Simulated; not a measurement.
Timings for KHS: PBE and r²SCAN

The system is a crystal of composition KHS. A relaxation of cell and atoms at the r²SCAN level (6 atoms, 6×6×4 k mesh) needed 55 s, on 1 thread of an Arm Neoverse V2. Every run below took under a minute.

Starting cell: 6 atoms, space group P2_1/m, edges of 4.366, 4.927 and 6.591 Å, angles of 90°, 101.1° and 90°, 23.19 Å³ per atom. Relaxations of cell and atoms, computed with an electronic-structure code. Settings: a 6×6×4 k mesh; no spin polarisation. Each one ran with 1 thread of an Arm Neoverse V2.

Method  Basis        Relaxed volume (Å³/atom)  Gap (eV)  Wall time
PBE     PAW, 420 eV  24.10                     3.22      42 s
r²SCAN  PAW, 500 eV  23.15                     3.88      55 s

No ratio is drawn from the two times, since the runs differ in settings.

The r²SCAN run was launched with:
    dft run input.yaml --threads 1 --pin off --max-ram 2560MiB --backend cpu --events-out ev --progress --plain --runs-dir out

Times are wall-clock times, each measured once on a host shared with other jobs, which makes it rough. The program was a development build of December 2026, and later builds may differ in speed. Gaps are read on the k mesh, which can miss the band edges. The results hold for the settings shown, and need not be converged.
